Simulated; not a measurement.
# How long does PBE0 take for C36H20S9?

C36H20S9 (SMILES c1csc(-c2ccc(-c3ccc(-c4ccc(-c5ccc(-c6ccc(-c7ccc(-c8ccc(-c9cccs9)s8)s7)s6)s5)s4)s3)s2)c1) has 65 atoms, and is taken here as neutral and with spin multiplicity 3, which need not be its ground state. A run at the PBE0-D4/def2-SVP level (766 basis functions) took 20 s, on one NVIDIA H100 GPU and 4 threads of an AMD EPYC 7R13 (Zen 3). Every run below took under a minute.

Neighbour distances: C–S 1.73 to 1.75 Å, C–C 1.38 to 1.45 Å, C–H 1.10 Å. Single points, run with an electronic-structure code. Settings: def2-SVP (766 functions); unrestricted; no search from other starts; density fitting. Each run used one NVIDIA H100 GPU and 4 threads of an AMD EPYC 7R13 (Zen 3).
- PBE-D4 (started from an earlier run): 13 s; energy −4962.33201 hartree
- PBE0-D4: 20 s; energy −4962.67011 hartree

No cost ratio is given, since the runs differ in settings.

The PBE0-D4 run was launched with `dft run in.yaml --threads 4 --pin off --events-out ev --progress --plain --max-ram 46080MiB --backend cuda --devices 0, --max-vram 37GiB`.

Each time is the wall time of a single run on a host shared with other jobs, which makes it rough. Other jobs may have used the GPU too. The program was a development build of December 2026, and later builds may differ in speed. Results belong to these settings; their convergence is not shown here.
